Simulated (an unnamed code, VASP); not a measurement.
# What r²SCAN cost for Cs

The system is a crystal of composition Cs. A relaxation of cell and atoms at the r²SCAN level (5 atoms, 6×6×4 k mesh) finished in 8.6 min in the unnamed code, on 1 thread of an Intel Xeon at 2.7 GHz.

Starting cell: 5 atoms, space group P4/mmm, edges of 6.970, 6.970 and 13.235 Å, angles of 90°, 128.60 Å³ per atom. Relaxation of cell and atoms, computed with the unnamed code. Settings: plane waves to 500 eV with PAW; a 6×6×4 k mesh; no spin polarisation. r²SCAN took 8.6 min on 1 thread of an Intel Xeon at 2.7 GHz. Result: relaxed volume 138.81 Å³/atom, no gap.

Starting cell: 5 atoms, edges of 6.880, 6.880 and 12.722 Å, angles of 90°, 90° and 89.9°, 120.43 Å³ per atom. Relaxation of cell and atoms, run with VASP 6.6.1. Settings: plane waves to 600 eV with PAW (Cs_sv); a 6×6×4 k mesh; no spin polarisation; PBEsol. Result: relaxed volume 126.29 Å³/atom, no gap.

The r²SCAN run was launched with `dft run input.yaml --threads 1 --pin off --max-ram 2560MiB --backend cpu --events-out ev --progress --plain --runs-dir out`.

Times are wall-clock times, each measured once on a shared host, where other jobs can slow it. The unnamed code was a development build of December 2026, and later builds may differ in speed. The results hold for the settings shown, and need not be converged.
